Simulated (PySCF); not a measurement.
# C5H10S: results and run times by method

C5H10S (SMILES CCC1CCS1) has 16 atoms, and is taken here as neutral and with spin multiplicity 1. A TDDFT calculation at the PBE0/def2-SVPD level (207 basis functions) needed 44 s in PySCF, on 1 thread of an Arm Neoverse N1. Every run below took under a minute.

Neighbour distances: C–S 1.83 to 1.85 Å, C–C 1.52 to 1.53 Å, C–H 1.09 Å. TDDFT calculations with polarisability, computed with PySCF 2.14.0 (with in-house routines). Settings: def2-SVPD (207 functions); density fitting. Each one ran with 1 thread of an Arm Neoverse N1.

| Method | Lowest singlet excitation (eV) | HOMO–LUMO gap (eV) | Wall time | Notes |
| --- | --- | --- | --- | --- |
| PBE0 | 4.53 | 6.21 | 44 s | 6 singlets and 2 triplets |
| mPW1PW91 | 4.55 | 6.21 | 35 s | 1 singlet and 5 triplets; Tamm–Dancoff |

No ratio is drawn from the two times, since the runs differ in settings.

Times are wall-clock times, each measured once on a host shared with other jobs, which makes it rough. The results hold for the settings shown, and need not be converged.
